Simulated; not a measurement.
C7H8N at 3 levels of theory: results, times and hardware

C7H8N (SMILES [CH2+]c1ccnc(C)c1) has 16 atoms, and is taken here with a charge of +1 and with spin multiplicity 1. A run at the CCSD(T)/def2-SVP level (152 basis functions) took 42 s, on 4 threads of an Arm Neoverse V2. Every run below took under a minute.

Neighbour distances: C–N 1.34 to 1.35 Å, C–C 1.38 to 1.50 Å, C–H 1.09 to 1.10 Å. Single points, computed with an electronic-structure code. Each one ran with 4 threads of an Arm Neoverse V2.

Method   Basis                       Energy (hartree)  Correlation energy (hartree)  Wall time  Notes
MP2      def2-TZVPP (360 functions)  −325.28355        −1.28485                      12 s       8 frozen orbitals
CCSD(T)  def2-SVP (152 functions)    −324.80525        −1.16386                      42 s       8 frozen orbitals

No cost ratio is given, since the runs differ in settings.

Another geometry was used too. Neighbour distances: C–N 1.31 to 1.32 Å, C–C 1.38 to 1.48 Å, C–H 1.08 to 1.09 Å. Single point, run with an electronic-structure code. Settings: def2-SVP (152 functions); no search from other starts. r²SCAN-D4 took 2.1 s on 4 threads of an Arm Neoverse V2. Result: energy −325.54768 hartree.

The CCSD(T)/def2-SVP run was launched with:
    dft run input.yaml --threads 4 --pin off --max-ram 7830MiB --events-out events.jsonl --progress --plain --runs-dir runs

Each time is the wall time of a single run on a host shared with other jobs, which makes it rough. The program was a development build of December 2026, and later builds may differ in speed. Unless noted, its times include a search for a lower state from other starts. Results belong to these settings; their convergence is not shown here.
